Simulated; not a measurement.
# What r²SCAN and PBE0 cost for SnSiH3Cl3

SnSiH3Cl3 (SMILES Cl[Si](Cl)(Cl)[SnH3]) has 8 atoms, and is taken here as neutral and with spin multiplicity 3, which need not be its ground state. A run at the PBE0/def2-SVPD level (161 basis functions) finished in 58 s, on 2 threads of an Intel Xeon Platinum 8259CL (Cascade Lake). Every run below took under a minute.

Neighbour distances: Sn–Si 2.56 Å, Si–Cl 2.06 Å, Sn–H 1.71 Å. Single point, run with an electronic-structure code. Settings: def2-SVPD (161 functions); unrestricted; core potential. PBE0 took 58 s on 2 threads of an Intel Xeon Platinum 8259CL (Cascade Lake). Result: energy −1885.05333 hartree.

Another geometry was used too. Neighbour distances: Sn–Si 2.53 Å, Si–Cl 2.00 Å, Sn–H 1.66 Å. Single point, computed with an electronic-structure code. Settings: def2-SVP (113 functions); unrestricted; no search from other starts; core potential. r²SCAN-D4 took 14 s on 2 threads of an Intel Xeon Platinum 8259CL (Cascade Lake). Result: energy −1885.55331 hartree.

The PBE0/def2-SVPD run was launched with `dft run input.yaml --threads 2 --pin off --max-ram 5220MiB --events-out events.jsonl --progress --plain --runs-dir runs`.

Each time is the wall time of a single run on a shared host, where other jobs can slow it. The times of the program are those of a development build of December 2026. Unless noted, its times include a search for a lower state from other starts. Results belong to these settings; their convergence is not shown here.
